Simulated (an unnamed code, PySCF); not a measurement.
# How long does PBE0 take for C3H3F3S?

C3H3F3S (SMILES FC(F)C(F)C=S) has 10 atoms, and is taken here as neutral and with spin multiplicity 1. An NMR calculation at the PBE0/pcSseg-1 level (141 basis functions) took 19 s in PySCF, on 1 thread of an Arm Neoverse V1.

Neighbour distances: C–S 1.61 Å, C–F 1.35 to 1.37 Å, C–C 1.50 to 1.55 Å, C–H 1.09 to 1.10 Å. NMR calculations with field gradients, computed with PySCF 2.14.0 (with in-house routines). Settings: density fitting.

| Method | Basis | Mean C shielding (ppm) | Mean H shielding (ppm) | HOMO–LUMO gap (eV) | Wall time | Hardware | Notes |
| --- | --- | --- | --- | --- | --- | --- | --- |
| LDA | pcSseg-1 (141 functions) | 9.8 | 23.24 | 1.87 | 10 s | 1 thread, Intel Xeon 6975P-C (Granite Rapids) | also a triplet excitation |
| CAM-B3LYP | def2-TZVP (241 functions) | 21.9 | 24.16 | 6.70 | 28 s | 1 thread, Intel Xeon 6975P-C (Granite Rapids) |  |
| PBE0 | pcSseg-1 (141 functions) | 23.1 | 23.93 | 4.17 | 19 s | 1 thread, Arm Neoverse V1 | also a triplet excitation and fields on a grid |

No ratio to LDA/pcSseg-1 is drawn for CAM-B3LYP/def2-TZVP or PBE0/pcSseg-1, since the runs differ in hardware or settings.

Another geometry was used too. Neighbour distances: C–S 1.61 Å, C–F 1.35 to 1.37 Å, C–C 1.49 to 1.55 Å, C–H 1.09 to 1.10 Å. Single point, computed with the unnamed code. Settings: def2-SVP (117 functions); no search from other starts. r²SCAN-D4 result: energy −813.14181 hartree.

The r²SCAN-D4/def2-SVP run was launched with `dft run input.yaml --threads 2 --pin off --max-ram 4350MiB --events-out events.jsonl --progress --plain --runs-dir runs`.

Each time is the wall time of a single run on a shared host, where other jobs can slow it. The unnamed code was a development build of December 2026. Results belong to these settings; their convergence is not shown here.
